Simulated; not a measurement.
# InGe127: results and run times by method

The system is a supercell of composition InGe127. A run at the r²SCAN level (128 atoms, 1×1×1 shifted k mesh) finished in 30 s, on one NVIDIA GB200 GPU and 8 threads of an Arm Neoverse V2.

Cell: 128 atoms, edges of 16.053 Å, angles of 60°, 22.85 Å³ per atom. Single point with forces, populations and analysis of states, computed with an electronic-structure code. Settings: plane waves to 500 eV with PAW; a 1×1×1 shifted k mesh; spin-polarised; symmetry off. r²SCAN took 30 s on one NVIDIA GB200 GPU and 8 threads of an Arm Neoverse V2. Result: gap 0.03 eV, largest force 0.106 eV/Å, net moment 0.66 μB.

Starting cell: 128 atoms, edges of 16.053 Å, angles of 60°, 22.85 Å³ per atom. Its atoms' positions may differ from those above. Relaxation of the atoms, computed with an electronic-structure code. Further output: populations. Settings: plane waves to 420 eV with PAW; a 1×1×1 shifted k mesh; spin-polarised; symmetry off. PBEsol took 15 s on one NVIDIA GB200 GPU and 8 threads of an Arm Neoverse V2. Result: no gap.

The r²SCAN run was launched with `dft run in.yaml --threads 8 --pin off --max-ram 118750MiB --runs-dir r --events-out ev --progress --plain --backend cuda --devices 0, --max-vram 170GiB`.

Times are wall-clock times, each measured once on a shared host, where other jobs can slow it. Other jobs may have used the GPU too. The program was a development build of December 2026, and later builds may differ in speed. With spin, its times can include a search for a lower state. Gaps lie between the cell's highest filled and lowest empty level on the k mesh. The 1×1×1 mesh is coarse, and a denser one would cost more. Some runs may not have reached the lowest state. The results hold for the settings shown, and need not be converged.
